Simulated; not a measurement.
# How long does CCSD(T) take for C2H7GaSe?

C2H7GaSe (SMILES [CH3][Ga]([CH3])[SeH]) has 11 atoms, and is taken here as neutral and with spin multiplicity 1. A run at the CCSD(T)/def2-TZVPP level (256 basis functions) took 5.6 min, on 4 threads of an Arm Neoverse V2. Every run below took under ten minutes.

Neighbour distances: Ga–Se 2.34 Å, Ga–C 1.96 to 1.97 Å, Se–H 1.47 Å, C–H 1.09 Å. Single points, run with an electronic-structure code. Each one ran with 4 threads of an Arm Neoverse V2.

| Method | Basis | Energy (hartree) | Correlation energy (hartree) | HOMO–LUMO gap (eV) | Dipole (D) | Wall time | Notes |
| --- | --- | --- | --- | --- | --- | --- | --- |
| BLYP-D4 | def2-TZVPP (256 functions) | −4406.98333 | – | 4.28 | – | 2.4 s |  |
| revPBE-D4 | def2-TZVPP (256 functions) | −4406.57310 | – | 4.44 | – | 2.4 s |  |
| B97M-V | def2-TZVPP (256 functions) | −4406.10892 | – | 4.79 | – | 12 s |  |
| r²SCAN-D4 | def2-TZVPP (256 functions) | −4406.84577 | – | 4.89 | 1.91 | 6.5 s | also forces |
| BHLYP-D4 | def2-TZVPP (256 functions) | −4406.83457 | – | 7.95 | – | 4.8 s |  |
| HSE06-D4 | def2-TZVPP (256 functions) | −4406.28179 | – | 5.49 | – | 4.9 s |  |
| PBE0-D4 | def2-TZVPP (256 functions) | −4406.28509 | – | 6.25 | – | 4.3 s |  |
| B2PLYP | def2-TZVPP (256 functions) | −4406.09185 | – | – | – | 7.5 s | 20 frozen orbitals |
| MP2 | def2-QZVPP (502 functions) | −4404.51670 | −1.43914 | – | – | 33 s | 20 frozen orbitals |
| RPA@PBE | def2-TZVPP (256 functions) | −4404.30946 | −1.38781 | – | – | 6.5 s | 20 frozen orbitals |
| CCSD(T) | def2-TZVPP (256 functions) | −4403.91771 | −0.93117 | – | – | 5.6 min | 20 frozen orbitals |

On like hardware and at like settings, B2PLYP/def2-TZVPP took about 3.1 times as long as BLYP-D4/def2-TZVPP, RPA@PBE/def2-TZVPP about 2.7 times and CCSD(T)/def2-TZVPP about 140 times. No ratio to BLYP-D4/def2-TZVPP is drawn for r²SCAN-D4/def2-TZVPP or MP2/def2-QZVPP, since the runs differ in settings.

The CCSD(T)/def2-TZVPP run was launched with `dft run in.yaml --threads 4 --pin off --events-out ev --progress --plain --max-ram 10444MiB`.

Each time is the wall time of a single run on a host shared with other jobs, which makes it rough. The times of the program are those of a development build of December 2026. Unless noted, its times include a search for a lower state from other starts. Results belong to these settings; their convergence is not shown here.
